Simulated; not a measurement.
# How long does HSE06 take for Si48C47P?

The system is a supercell of composition Si48C47P with a charge of −1 per cell. A run at the HSE06 level (96 atoms, 1×1×1 shifted k mesh) finished in 24 s, on one NVIDIA H100 GPU and 4 threads of an AMD EPYC 7R13 (Zen 3), building on an earlier run. Every run below took under a minute.

Cell: 96 atoms, edges of 10.718, 10.718 and 10.129 Å, angles of 90°, 90° and 120°, 10.50 Å³ per atom. Single points with forces, run with an electronic-structure code. Settings: no spin polarisation. Each one ran with one NVIDIA H100 GPU and 4 threads of an AMD EPYC 7R13 (Zen 3).

| Method | Basis | k mesh | Gap (eV) | Largest force (eV/Å) | Wall time | Notes |
| --- | --- | --- | --- | --- | --- | --- |
| PBE | PAW (an earlier set), 420 eV | 2×2×2 shifted | none | 0.346 | 13 s | started from an earlier run; also populations and analysis of states |
| r²SCAN | PAW (an earlier set), 500 eV | 1×1×1 shifted | 0.24 | 0.106 | 8.6 s |  |
| HSE06 | PAW (an earlier set), 420 eV | 1×1×1 shifted | – | 0.059 | 24 s | started from an earlier run; also populations and analysis of states |

No ratio to PBE is drawn for r²SCAN or HSE06, since the runs differ in settings. At one k point in this cell, the results of HSE06 may be off.

Times are wall-clock times, each measured once on a shared host, where other jobs can slow it. Other jobs may have used the GPU too. The times of the program are those of a development build of December 2026. Gaps lie between the cell's highest filled and lowest empty level on the k mesh. Results belong to these settings; their convergence is not shown here.
